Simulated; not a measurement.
# Timings for CH4ClSi2: HF and r²SCAN

CH4ClSi2 (SMILES C[Si]=[SiH]Cl) has 8 atoms, and is taken here as neutral and with spin multiplicity 2. A run at the r²SCAN-D4/def2-SVP level (88 basis functions) needed 1.5 s, on 2 threads of an Intel Xeon 6975P-C (Granite Rapids). Every run below took under ten seconds.

Neighbour distances include: Si–Cl 2.09 Å, Si–Si 2.22 Å, Si–C 1.94 Å, Si–H 1.48 Å. Single points, computed with an electronic-structure code. Settings: unrestricted. Each one ran with 2 threads of an Intel Xeon 6975P-C (Granite Rapids).

| Method | Basis | Energy (hartree) | Wall time | Notes |
| --- | --- | --- | --- | --- |
| r²SCAN-D4 | def2-SVP (88 functions) | −1079.19318 | 1.5 s | no search from other starts |
| HF | STO-3G (36 functions) | −1065.47657 | 0.30 s |  |

No cost ratio is given, since the runs differ in settings.

The r²SCAN-D4/def2-SVP run was launched with `dft run input.yaml --threads 2 --pin off --max-ram 4350MiB --events-out events.jsonl --progress --plain --runs-dir runs`.

Times are wall-clock times, each measured once on a host shared with other jobs, which makes it rough. The program was a development build of December 2026, and later builds may differ in speed. Unless noted, its times include a search for a lower state from other starts. Results belong to these settings; their convergence is not shown here.
